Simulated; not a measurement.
# How long does r²SCAN take for Ag2CdGeS4?

The system is a crystal of composition Ag2CdGeS4. A relaxation of cell and atoms at the r²SCAN+rVV10 level (8 atoms, 6×6×6 k mesh) took 2.0 min, on 4 threads of an Arm Neoverse V1. Every run below took under five minutes.

Starting cell: 8 atoms, space group I-42m, edges of 6.954 Å, angles of 132.7°, 132.7° and 69.1°, 22.29 Å³ per atom. Relaxation of cell and atoms, run with an electronic-structure code. Further output: fields on a grid. Settings: plane waves to 500 eV with PAW; a 6×6×6 k mesh; no spin polarisation. r²SCAN+rVV10 took 2.0 min on 4 threads of an Arm Neoverse V1. Result: relaxed volume 22.66 Å³/atom, gap 0.94 eV.

Starting cell: 8 atoms, space group P1, edges of 6.995, 6.902 and 6.940 Å, angles of 132.1°, 133.6° and 69.3°, 22.03 Å³ per atom. Relaxation of cell and atoms, computed with an electronic-structure code. Settings: plane waves to 420 eV with PAW; a 4×4×4 k mesh; no spin polarisation. PBEsol took 39 s on 4 threads of an Arm Neoverse V1. Result: relaxed volume 22.29 Å³/atom, gap 0.42 eV.

The r²SCAN+rVV10 run was launched with `dft run input.yaml --threads 4 --pin off --max-ram 4608MiB --backend cpu --events-out ev --progress --plain --runs-dir out`.

Times are wall-clock times, each measured once on a shared host, where other jobs can slow it. The times of the program are those of a development build of December 2026. Gaps are read on the k mesh, which can miss the band edges. Results belong to these settings; their convergence is not shown here.
